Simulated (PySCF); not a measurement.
# The cost of calculations on C5H10O2S

C5H10O2S (SMILES CS(=O)C1CCCO1) has 18 atoms, and is taken here as neutral and with spin multiplicity 1. An NMR calculation at the PBE0/pcSseg-1 level (193 basis functions) finished in 52 s in PySCF, on 1 thread of an Arm Neoverse N1.

Neighbour distances include: S–O 1.47 Å, C–S 1.84 to 1.90 Å, C–O 1.39 to 1.43 Å, C–C 1.52 to 1.53 Å. NMR calculations with field gradients, run with PySCF 2.14.0 (with in-house routines). Settings: pcSseg-1 (193 functions); density fitting. Hardware for each run: 1 thread of an Arm Neoverse N1.
- OLYP (continuum solvent, dimethylsulfoxide): 53 s; mean C shielding 126.4 ppm, mean H shielding 28.71 ppm, HOMO–LUMO gap 5.11 eV
- PBE0: 52 s; mean C shielding 131.0 ppm, mean H shielding 28.85 ppm, HOMO–LUMO gap 7.12 eV

No cost ratio is given, since the runs differ in settings.

Times are wall-clock times, each measured once on a host shared with other jobs, which makes it rough. The results hold for the settings shown, and need not be converged.
